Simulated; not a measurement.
What HF and r²SCAN cost for C3H7KO

C3H7KO has 12 atoms, and is taken here as neutral and with spin multiplicity 1. A run at the r²SCAN-D4/def2-SVP level (115 basis functions) finished in 2.9 s, on 2 threads of an Arm Neoverse V2. Every run below took under ten seconds.

Neighbour distances include: K–O 2.35 Å, K–C 3.34 Å, C–O 1.40 Å, C–C 1.46 to 1.50 Å. Single points, computed with an electronic-structure code. Hardware for each run: 2 threads of an Arm Neoverse V2.

Method     Basis                     Energy (hartree)  Wall time  Notes
r²SCAN-D4  def2-SVP (115 functions)  −793.18800        2.9 s      no search from other starts
HF         STO-3G (40 functions)     −783.08436        0.18 s

No ratio is drawn from the two times, since the runs differ in settings.

The r²SCAN-D4/def2-SVP run was launched with:
    dft run input.yaml --threads 2 --pin off --max-ram 4350MiB --events-out events.jsonl --progress --plain --runs-dir runs

Times are wall-clock times, each measured once on a host shared with other jobs, which makes it rough. The times of the program are those of a development build of December 2026. Unless noted, its times include a search for a lower state from other starts. Results belong to these settings; their convergence is not shown here.
